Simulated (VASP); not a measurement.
# The cost of calculations on Ba4N2Cl2

The system is a slab of composition Ba4N2Cl2. A run at the r²SCAN level (8 atoms, 6×6×1 k mesh) finished in 23 min in VASP, with 1 MPI rank on an AMD EPYC (Zen 5).

Cell: 8 atoms, edges of 4.132, 4.132 and 27.958 Å, angles of 90°, 90° and 120°. Single points with forces and stress, computed with VASP 6.6.1. Settings: a 6×6×1 k mesh; no spin polarisation. Hardware for each run: 1 MPI rank on an AMD EPYC (Zen 5).
- LDA (plane waves to 520 eV with PAW (Ba_sv, Cl, N)): 4.1 min; no gap, largest force 2.017 eV/Å
- PBE (plane waves to 520 eV with PAW (Ba_sv, Cl, N)): 5.1 min; no gap, largest force 2.175 eV/Å
- r²SCAN (plane waves to 580 eV with PAW (Ba_sv, Cl, N)): 23 min; no gap, largest force 2.315 eV/Å

No ratio to PBE is drawn for r²SCAN, since the runs differ in settings. The forces show that the atoms are well away from equilibrium. The time of r²SCAN includes a first step with PBE, which took 4.5 min.

Each step of the r²SCAN run was launched with `mpirun -np 1 vasp_std > vasp.out`.

Times are wall-clock times, each measured once on a host shared with other jobs, which makes it rough. The results hold for the settings shown, and need not be converged.
